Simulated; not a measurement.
# The cost of calculations on CH2AlCl2

CH2AlCl2 has 6 atoms, and is taken here with a charge of −1 and with spin multiplicity 1. A run at the CCSD(T)/def2-TZVPPD level (221 basis functions) took 95 s, on 2 threads of an Arm Neoverse V1. Every run below took under five minutes.

Neighbour distances: Al–Cl 2.39 Å, C–Cl 1.84 to 1.93 Å, Al–H 1.69 Å, C–H 1.10 Å. Single points, computed with an electronic-structure code. Settings: def2-TZVPPD (221 functions). Hardware for each run: 2 threads of an Arm Neoverse V1.
- PBE-D4: 3.3 s; energy −1201.59623 hartree
- r²SCAN-D4: 6.5 s; energy −1202.03454 hartree
- B3LYP-D4: 4.5 s; energy −1202.21656 hartree
- PBE0-D4: 4.6 s; energy −1201.68661 hartree, HOMO–LUMO gap 3.62 eV
- ωB97M-V: 16 s; energy −1202.06896 hartree
- CCSD(T) (16 frozen orbitals): 95 s; energy −1200.64906 hartree, correlation energy −0.72413 hartree

On like hardware and at like settings, r²SCAN-D4 took about 2.0 times as long as PBE-D4, ωB97M-V about 4.8 times and CCSD(T) about 29 times.

The CCSD(T) run was launched with `dft run in.yaml --threads 2 --pin off --events-out ev --progress --plain --max-ram 4352MiB`.

Times are wall-clock times, each measured once on a shared host, where other jobs can slow it. The program was a development build of December 2026, and later builds may differ in speed. Unless noted, its times include a search for a lower state from other starts. The results hold for the settings shown, and need not be converged.
